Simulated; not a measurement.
# Timings for C2H8SiZn: HF and r²SCAN

C2H8SiZn (SMILES C[CH2][Zn][SiH3]) has 12 atoms, and is taken here as neutral and with spin multiplicity 1. A run at the r²SCAN-D4/def2-SVP level (117 basis functions) finished in 2.5 s, on 2 threads of an Arm Neoverse V1. Every run below took under ten seconds.

Neighbour distances include: Zn–Si 2.42 Å, Zn–C 2.08 Å, C–C 1.53 Å, Si–H 1.47 Å. Single points, computed with an electronic-structure code. Each one ran with 2 threads of an Arm Neoverse V1.
- r²SCAN-D4 (def2-SVP, 117 functions; no search from other starts): 2.5 s; energy −2149.38290 hartree
- HF (STO-3G, 45 functions): 1.4 s; energy −2122.29547 hartree

No ratio is drawn from the two times, since the runs differ in settings.

The r²SCAN-D4/def2-SVP run was launched with `dft run input.yaml --threads 2 --pin off --max-ram 4350MiB --events-out events.jsonl --progress --plain --runs-dir runs`.

Times are wall-clock times, each measured once on a host shared with other jobs, which makes it rough. The times of the program are those of a development build of December 2026. Unless noted, its times include a search for a lower state from other starts. The results hold for the settings shown, and need not be converged.
